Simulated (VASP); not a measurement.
# Timings for HfGa: revPBE and r²SCAN

The system is a crystal of composition HfGa. A run at the r²SCAN level (8 atoms, 3×5×4 k mesh) needed 7.5 min in VASP, with 1 MPI rank on an Intel Xeon. Every run below took under ten minutes.

Cell: 8 atoms, space group Pnma, edges of 7.134, 3.906 and 5.409 Å, angles of 90°, 18.84 Å³ per atom. Single points with forces and stress, run with VASP 6.6.1. Settings: a 3×5×4 k mesh; no spin polarisation. Each one ran with 1 MPI rank on an Intel Xeon.

| Method | Basis | Gap (eV) | Pressure (GPa) | Largest force (eV/Å) | Wall time | Notes |
| --- | --- | --- | --- | --- | --- | --- |
| revPBE | PAW (Ga_d, Hf_pv), 500 eV | none | 2.0 | 0.875 | 1.9 min |  |
| r²SCAN | PAW (Ga_d, Hf_pv), 550 eV | none | −3.0 | 0.772 | 7.5 min | also fields on a grid |

No ratio is drawn from the two times, since the runs differ in settings. The forces show that the atoms are well away from equilibrium. The time of r²SCAN includes a first step with PBE, which took 2.2 min.

Each step of the r²SCAN run was launched with `mpirun -np 1 vasp_std > vasp.out`.

Each time is the wall time of a single run on a host shared with other jobs, which makes it rough. The results hold for the settings shown, and need not be converged.
